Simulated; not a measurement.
# How long does CCSD(T) take for C2H2AlF?

C2H2AlF has 6 atoms, and is taken here with a charge of +1 and with spin multiplicity 2. A run at the CCSD(T)/def2-TZVPP level (163 basis functions) took 1.7 min, on 2 threads of an Arm Neoverse V1. Every run below took under five minutes.

Neighbour distances: Al–C 1.89 Å, C–F 1.27 Å, C–C 1.21 Å, Al–H 1.58 Å. Single points, run with an electronic-structure code. Settings: unrestricted. Hardware for each run: 2 threads of an Arm Neoverse V1.

| Method | Basis | Energy (hartree) | Correlation energy (hartree) | Wall time | Notes |
| --- | --- | --- | --- | --- | --- |
| PBE-D4 | def2-TZVPP (163 functions) | −418.97919 | – | 7.5 s |  |
| r²SCAN-D4 | def2-TZVPP (163 functions) | −419.18804 | – | 14 s |  |
| B3LYP-D4 | def2-TZVPP (163 functions) | −419.32938 | – | 5.5 s |  |
| PBE0-D4 | def2-TZVPP (163 functions) | −418.98914 | – | 5.5 s |  |
| ωB97M-V | def2-TZVPP (163 functions) | −419.21733 | – | 33 s |  |
| B2PLYP | def2-TZVPP (163 functions) | −419.05240 | – | 15 s | 8 frozen orbitals |
| MP2 | def2-QZVPP (301 functions) | −418.52347 | −0.60795 | 57 s | 8 frozen orbitals |
| CCSD(T) | def2-TZVPP (163 functions) | −418.52144 | −0.62070 | 1.7 min | 8 frozen orbitals |

No ratio to PBE-D4/def2-TZVPP is drawn for the higher levels, because of different settings or searches for a lower state.

The CCSD(T)/def2-TZVPP run was launched with `dft run in.yaml --threads 2 --pin off --events-out ev --progress --plain --max-ram 4352MiB`.

Each time is the wall time of a single run on a shared host, where other jobs can slow it. The times of the program are those of a development build of December 2026. Unless noted, its times include a search for a lower state from other starts. Results belong to these settings; their convergence is not shown here.
